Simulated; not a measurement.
What BLYP and RPA@PBE cost for C4H11NSi

C4H11NSi (SMILES C=CN([SiH3])CC) has 17 atoms, and is taken here as neutral and with spin multiplicity 1. A run at the RPA@PBE/def2-TZVPP level (351 basis functions) needed 6.0 s, on 4 threads of an Intel Xeon 6975P-C (Granite Rapids).

Neighbour distances include: Si–N 1.73 Å, C–N 1.38 to 1.45 Å, C–C 1.34 to 1.52 Å, Si–H 1.48 to 1.49 Å. Single points, computed with an electronic-structure code. Hardware for each run: 4 threads of an Intel Xeon 6975P-C (Granite Rapids).

Method        Basis                        Energy (hartree)  Correlation energy (hartree)  HOMO–LUMO gap (eV)  Dipole (D)  Wall time  Notes
BLYP-D4       def2-TZVPP (351 functions)   −503.28465        –                             4.40                –           2.1 s
revPBE-D4     def2-TZVPP (351 functions)   −503.28258        –                             4.46                –           2.0 s
B97M-V        def2-TZVPP (351 functions)   −503.29159        –                             4.81                –           7.0 s
r²SCAN-D4     def2-TZVPP (351 functions)   −503.21396        –                             5.01                1.01        4.1 s      also forces
HF            aug-pcseg-2 (533 functions)  −501.32943        –                             –                   0.92        14 s       also forces
CAM-B3LYP-D4  def2-TZVPP (351 functions)   −503.27087        –                             8.60                –           3.5 s
HSE06-D4      def2-TZVPP (351 functions)   −502.97489        –                             5.58                –           3.3 s
PBE0-D4       def2-TZVPP (351 functions)   −502.99542        –                             6.35                –           3.0 s
B2PLYP        def2-TZVPP (351 functions)   −503.05210        –                             –                   –           6.5 s      10 frozen orbitals
MP2           def2-TZVPP (351 functions)   −502.35789        −1.01740                      –                   –           4.5 s      10 frozen orbitals
RPA@PBE       def2-TZVPP (351 functions)   −502.99887        −1.72640                      –                   –           6.0 s      10 frozen orbitals
CCSD(T)       def2-SVP (143 functions)     −501.93420        −0.93290                      –                   –           6.5 s      10 frozen orbitals

On like hardware and at like settings, B2PLYP/def2-TZVPP took about 3.0 times as long as BLYP-D4/def2-TZVPP, MP2/def2-TZVPP about 2.1 times and RPA@PBE/def2-TZVPP about 2.8 times. No ratio to BLYP-D4/def2-TZVPP is drawn for r²SCAN-D4/def2-TZVPP or CCSD(T)/def2-SVP, since the runs differ in settings.

The RPA@PBE/def2-TZVPP run was launched with:
    dft run in.yaml --threads 4 --pin off --events-out ev --progress --plain --max-ram 11315MiB

Times are wall-clock times, each measured once on a shared host, where other jobs can slow it. The program was a development build of December 2026, and later builds may differ in speed. Unless noted, its times include a search for a lower state from other starts. Results belong to these settings; their convergence is not shown here.
